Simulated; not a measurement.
H3TeF at 10 levels of theory: results, times and hardware

H3TeF (SMILES F.[TeH2]) has 5 atoms, and is taken here as neutral and with spin multiplicity 1. A run at the CCSD(T)/def2-TZVPPD level (150 basis functions) needed 24 s, on 2 threads of an Intel Xeon Platinum 8488C (Sapphire Rapids). Every run below took under a minute.

Neighbour distances: Te–H 1.66 Å, F–H 0.93 Å. No bond of normal length joins HF and H2Te, which come within 2.57 Å. Single points, run with an electronic-structure code. Settings: core potential. Each one ran with 2 threads of an Intel Xeon Platinum 8488C (Sapphire Rapids).

Method     Basis                        Energy (hartree)  Correlation energy (hartree)  Wall time  Notes
PBE-D4     def2-TZVPPD (150 functions)  −369.60651        –                             1.1 s
revPBE-D4  def2-TZVPPD (150 functions)  −369.73099        –                             1.1 s
B97M-V     def2-TZVPPD (150 functions)  −369.66217        –                             3.6 s
r²SCAN-D4  def2-TZVPPD (150 functions)  −369.77078        –                             2.0 s
B3LYP-D4   def2-TZVPPD (150 functions)  −369.81130        –                             1.9 s
HSE06-D4   def2-TZVPPD (150 functions)  −369.61855        –                             1.8 s
ωB97M-V    def2-TZVPPD (150 functions)  −369.64360        –                             4.0 s
B2PLYP     def2-TZVPPD (150 functions)  −369.47945        –                             3.1 s      5 frozen orbitals
MP2        def2-QZVPPD (256 functions)  −369.16867        −0.94078                      7.0 s      5 frozen orbitals
CCSD(T)    def2-TZVPPD (150 functions)  −368.98788        −0.76583                      24 s       5 frozen orbitals

At the same numerical settings on the same kind of machine, ωB97M-V/def2-TZVPPD took about 3.6 times as long as PBE-D4/def2-TZVPPD, B2PLYP/def2-TZVPPD about 2.8 times and CCSD(T)/def2-TZVPPD about 22 times. No ratio to PBE-D4/def2-TZVPPD is drawn for MP2/def2-QZVPPD, since the runs differ in settings.

The CCSD(T)/def2-TZVPPD run was launched with:
    dft run in.yaml --threads 2 --pin off --events-out ev --progress --plain --max-ram 5222MiB

Each time is the wall time of a single run on a shared host, where other jobs can slow it. The times of the program are those of a development build of December 2026. Unless noted, its times include a search for a lower state from other starts. Results belong to these settings; their convergence is not shown here.
